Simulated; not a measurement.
# Ga64As63S: results and run times by method

The system is a supercell of composition Ga64As63S. A run at the HSE06 level (128 atoms, 1×1×1 shifted k mesh) needed 9.2 min, on one NVIDIA GB200 GPU and 8 threads of an Arm Neoverse V2.

Cell: 128 atoms, edges of 16.009 Å, angles of 60°, 22.67 Å³ per atom. Single points with forces, populations and analysis of states, computed with an electronic-structure code. Settings: a 1×1×1 shifted k mesh; spin-polarised; symmetry off. Each one ran with one NVIDIA GB200 GPU and 8 threads of an Arm Neoverse V2.

| Method | Basis | Gap (eV) | Largest force (eV/Å) | Net moment (μB) | Wall time |
| --- | --- | --- | --- | --- | --- |
| r²SCAN | PAW, 500 eV | 0.09 | 0.037 | 0.98 | 29 s |
| HSE06 | PAW, 420 eV | – | 0.043 | – | 9.2 min |

No ratio is drawn from the two times, since the runs differ in settings. At one k point in this cell, the results of HSE06 may be off.

The HSE06 run was launched with `dft run in.yaml --threads 8 --pin off --max-ram 118750MiB --runs-dir r --events-out ev --progress --plain --backend cuda --devices 0, --max-vram 170GiB`.

Each time is the wall time of a single run on a shared host, where other jobs can slow it. Other jobs may have used the GPU too. The program was a development build of December 2026, and later builds may differ in speed. With spin, its times can include a search for a lower state. Gaps lie between the cell's highest filled and lowest empty level on the k mesh. The results hold for the settings shown, and need not be converged.
